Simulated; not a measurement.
C4H7N: results and run times by method

C4H7N (SMILES CC1CC1=N) has 12 atoms, and is taken here as neutral and with spin multiplicity 1. A run at the CCSD(T)/def2-TZVPP level (253 basis functions) took 2.1 min, on 4 threads of an Arm Neoverse V1.

Neighbour distances: C–N 1.25 Å, C–C 1.45 to 1.55 Å, N–H 1.02 Å, C–H 1.09 Å. Single points, computed with an electronic-structure code. Each run used 4 threads of an Arm Neoverse V1.

Method     Basis                       Energy (hartree)  Correlation energy (hartree)  HOMO–LUMO gap (eV)  Dipole (D)  Wall time  Notes
PBE-D4     def2-TZVPP (253 functions)  −211.13512        –                             4.19                2.42        3.0 s      also forces
r²SCAN-D4  def2-TZVPP (253 functions)  −211.27745        –                             4.69                2.50        4.6 s      also forces
B3LYP-D4   def2-TZVPP (253 functions)  −211.42257        –                             6.21                2.52        4.7 s      also forces
PBE0-D4    def2-TZVPP (253 functions)  −211.15555        –                             6.67                –           2.8 s
ωB97X-V    def2-TZVPP (253 functions)  −211.34160        –                             11.35               –           7.5 s
B2PLYP     def2-TZVPP (253 functions)  −211.21232        –                             –                   –           6.5 s      5 frozen orbitals
MP2        def2-QZVPP (495 functions)  −210.93557        −0.92066                      –                   –           21 s       5 frozen orbitals
CCSD(T)    def2-TZVPP (253 functions)  −210.94720        −0.94177                      –                   –           2.1 min    5 frozen orbitals

With matching settings and hardware, r²SCAN-D4/def2-TZVPP took about 1.6 times as long as PBE-D4/def2-TZVPP, and B3LYP-D4/def2-TZVPP about 1.6 times. No ratio to PBE-D4/def2-TZVPP is drawn for the other higher levels, since the runs differ in settings.

The CCSD(T)/def2-TZVPP run was launched with:
    dft run in.yaml --threads 4 --pin off --events-out ev --progress --plain --max-ram 10444MiB

Each time is the wall time of a single run on a shared host, where other jobs can slow it. The program was a development build of December 2026, and later builds may differ in speed. Unless noted, its times include a search for a lower state from other starts. Results belong to these settings; their convergence is not shown here.
